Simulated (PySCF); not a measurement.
# What mPW1PW91 and PBE0 cost for C4H5FO2S

C4H5FO2S (SMILES FCC1COC(=S)O1) has 13 atoms, and is taken here as neutral and with spin multiplicity 1. An NMR calculation at the PBE0/pcSseg-1 level (168 basis functions) took 19 s in PySCF, on 1 thread of an Arm Neoverse V1.

Neighbour distances include: C–S 1.61 Å, C–F 1.37 Å, C–O 1.33 to 1.42 Å, C–C 1.53 to 1.54 Å. NMR calculations, computed with PySCF 2.14.0 (with in-house routines). Settings: pcSseg-1 (168 functions); density fitting. Hardware for each run: 1 thread of an Arm Neoverse V1.
- PBE0 (continuum solvent, dimethylsulfoxide): 19 s; mean C shielding 76.2 ppm, mean H shielding 26.58 ppm, HOMO–LUMO gap 6.18 eV
- mPW1PW91 (continuum solvent, chloroform): 20 s; mean C shielding 75.9 ppm, mean H shielding 26.75 ppm, HOMO–LUMO gap 6.08 eV

No ratio is drawn from the two times, since the runs differ in settings.

Each time is the wall time of a single run on a shared host, where other jobs can slow it. The results hold for the settings shown, and need not be converged.
